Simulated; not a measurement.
# MgPtH5: results and run times by method

MgPtH5 has 7 atoms, and is taken here as neutral and with spin multiplicity 2. A run at the PBE0-D4/def2-SVPD level (96 basis functions) took 2.5 s, on 4 threads of an Arm Neoverse N1.

Neighbour distances: Mg–Pt 2.48 Å, Pt–H 1.58 to 1.73 Å, Mg–H 2.14 Å. Single points, computed with an electronic-structure code. Settings: unrestricted; core potential. Each run used 4 threads of an Arm Neoverse N1.

| Method | Basis | Energy (hartree) | Wall time | Notes |
| --- | --- | --- | --- | --- |
| LDA | def2-TZVPPD | −321.28214 | 2.0 s |  |
| PBE-D4 | def2-TZVPPD | −322.35086 | 3.9 s |  |
| r²SCAN-D4 | def2-TZVPPD | −322.46447 | 11 s |  |
| B3LYP-D4 | def2-TZVPPD | −322.50731 | 5.9 s |  |
| PBE0-D4 | def2-SVPD (96 functions) | −322.22011 | 2.5 s |  |
| ωB97M-V | def2-TZVPPD | −322.29123 | 20 s |  |
| B2PLYP | def2-TZVPPD | −322.21399 | 8.6 s | 1 frozen orbital |

No ratio to PBE-D4/def2-TZVPPD is drawn for the higher levels, because of different settings or searches for a lower state.

The PBE0-D4/def2-SVPD run was launched with `dft run input.yaml --threads 4 --pin off --max-ram 10240MiB --backend cpu --events-out ev --progress --plain --runs-dir out`.

Times are wall-clock times, each measured once on a host shared with other jobs, which makes it rough. The times of the program are those of a development build of December 2026. Unless noted, its times include a search for a lower state from other starts. The results hold for the settings shown, and need not be converged.
